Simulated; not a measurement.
# YbF2 at 3 levels of theory: results, times and hardware

The system is a crystal of composition YbF2. A run at the r²SCAN level (3 atoms, 14×14×14 k mesh) took 27 s, on 2 threads of an Arm Neoverse V2.

Cell: 3 atoms, space group I4/mmm, edges of 4.304 Å, angles of 135.3°, 135.3° and 65.1°, 12.96 Å³ per atom. Single points with forces, stress and populations, run with an electronic-structure code. Settings: a 14×14×14 k mesh; no spin polarisation. Each one ran with 2 threads of an Arm Neoverse V2.
- LDA (plane waves to 420 eV with PAW): 8.8 s; no gap, pressure −11.2 GPa, largest force 0.092 eV/Å
- PBEsol (plane waves to 420 eV with PAW): 8.8 s; no gap, pressure −5.7 GPa, largest force 0.045 eV/Å
- r²SCAN (plane waves to 500 eV with PAW; also fields on a grid): 27 s; no gap, pressure −5.2 GPa, largest force 0.034 eV/Å

No ratio to LDA is drawn for r²SCAN, since the runs differ in settings.

The r²SCAN run was launched with `dft run input.yaml --threads 2 --pin off --max-ram 2662MiB --backend cpu --events-out ev --progress --plain --runs-dir out`.

Times are wall-clock times, each measured once on a host shared with other jobs, which makes it rough. The times of the program are those of a development build of December 2026. The results hold for the settings shown, and need not be converged.
